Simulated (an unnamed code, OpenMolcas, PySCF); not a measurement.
The cost of calculations on C3H5N

C3H5N (SMILES CCC#N) has 9 atoms, and is taken here as neutral and with spin multiplicity 3, which need not be its ground state. A run at the CCSD(T)/def2-SVPD level (120 basis functions) finished in 6.6 min in the unnamed code, on 1 thread of an Arm Neoverse V1.

Neighbour distances: C–N 1.15 Å, C–C 1.45 to 1.53 Å, C–H 1.09 Å. Single points, computed with the unnamed code. Settings: def2-SVPD (120 functions); unrestricted. Each run used 1 thread of an Arm Neoverse V1.

Method     Energy (hartree)  Correlation energy (hartree)  Wall time  Notes
PBE        −171.47225        –                             72 s
revPBE     −171.65256        –                             69 s
r²SCAN     −171.59348        –                             3.6 min
HF         −170.62640        –                             42 s
CAM-B3LYP  −171.60306        –                             2.1 min
PBE0       −171.49229        –                             1.9 min
ωB97X      −171.64728        –                             6.1 min
MP2        −171.14599        −0.51959                      47 s       4 frozen orbitals
CCSD(T)    −171.22440        −0.59800                      6.6 min    4 frozen orbitals

No ratio to PBE is drawn for the higher levels, because of different settings or searches for a lower state. MP2 gives 87 % of the correlation energy of CCSD(T).

The geometry is the same as above. Single points, computed with PySCF 2.14.0. Settings: def2-SVPD (120 functions); unrestricted.

Method  Energy (hartree)  Dipole (D)  Hardware                                       Notes
PBE     −171.47225        2.75        1 thread, Arm Neoverse V1
r²SCAN  −171.59271        3.22        1 thread, Intel Xeon 6975P-C (Granite Rapids)
B3LYP   −171.67857        2.68        1 thread, Intel Xeon 6975P-C (Granite Rapids)
B2PLYP  −171.48155        –           1 thread, Arm Neoverse V1                      4 frozen orbitals

No ratio to PBE is drawn for r²SCAN, B3LYP or B2PLYP, because of different hardware or possibly different loads on the hosts.

The geometry is the same as above. Single points, computed with OpenMolcas 26.06. Settings: def2-SVPD (120 functions); unrestricted. Hardware for each run: 1 thread of an Arm Neoverse V2.

Method  Energy (hartree)  Dipole (D)
PBE     −171.47092        3.23
r²SCAN  −171.59271        3.22
HF      −170.62640        3.26
PBE0    −171.49229        3.00

The CCSD(T) run was launched with:
    dft run in.yaml --threads 1 --pin off --max-ram 3480MiB --events-out events.jsonl --progress --plain --runs-dir runs

Each time is the wall time of a single run on a shared host, where other jobs can slow it. The times of the unnamed code are those of a development build of December 2026. Unless noted, its times include a search for a lower state from other starts. Results belong to these settings; their convergence is not shown here.
